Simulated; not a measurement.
C2H4BNS: results and run times by method

C2H4BNS (SMILES C=C1SB1N) has 9 atoms, and is taken here as neutral and with spin multiplicity 1. A run at the CCSD(T)/def2-TZVPP level (222 basis functions) took 2.0 min, on 2 threads of an Arm Neoverse V1. Every run below took under five minutes.

Neighbour distances include: C–S 1.80 Å, B–S 1.79 Å, C–C 1.32 Å, B–N 1.38 Å. Single points, computed with an electronic-structure code. Each one ran with 2 threads of an Arm Neoverse V1.

Method     Basis                       Energy (hartree)  Correlation energy (hartree)  HOMO–LUMO gap (eV)  Dipole (D)  Wall time  Notes
LDA        def2-TZVPP (222 functions)  −553.69352        –                             3.62                –           1.8 s
revPBE-D4  def2-TZVPP (222 functions)  −556.41761        –                             3.70                –           2.9 s
B97M-V     def2-TZVPP (222 functions)  −556.41659        –                             4.12                –           13 s
r²SCAN-D4  def2-TZVPP (222 functions)  −556.39072        –                             4.03                2.77        7.0 s      also forces
HF         def2-TZVPP (222 functions)  −554.81508        –                             –                   2.83        4.2 s      also forces
BHLYP-D4   def2-TZVPP (222 functions)  −556.41700        –                             7.47                –           4.2 s
HSE06-D4   def2-TZVPP (222 functions)  −556.16558        –                             4.80                –           4.3 s
PBE0-D4    def2-TZVPP (222 functions)  −556.18218        –                             5.57                –           4.0 s
B2PLYP     def2-TZVPP (222 functions)  −556.24244        –                             –                   –           8.5 s      9 frozen orbitals
MP2        def2-QZVPP (418 functions)  −555.68325        −0.85024                      –                   –           30 s       9 frozen orbitals
RPA@PBE    def2-TZVPP (222 functions)  −556.04946        −1.28548                      –                   –           7.5 s      9 frozen orbitals
CCSD(T)    def2-TZVPP (222 functions)  −555.68246        −0.86738                      –                   –           2.0 min    9 frozen orbitals

At the same numerical settings on the same kind of machine, B2PLYP/def2-TZVPP took about 4.8 times as long as LDA/def2-TZVPP, RPA@PBE/def2-TZVPP about 4.3 times and CCSD(T)/def2-TZVPP about 69 times. No ratio to LDA/def2-TZVPP is drawn for r²SCAN-D4/def2-TZVPP or MP2/def2-QZVPP, since the runs differ in settings.

The CCSD(T)/def2-TZVPP run was launched with:
    dft run in.yaml --threads 2 --pin off --events-out ev --progress --plain --max-ram 4352MiB

Times are wall-clock times, each measured once on a shared host, where other jobs can slow it. The program was a development build of December 2026, and later builds may differ in speed. Unless noted, its times include a search for a lower state from other starts. Results belong to these settings; their convergence is not shown here.
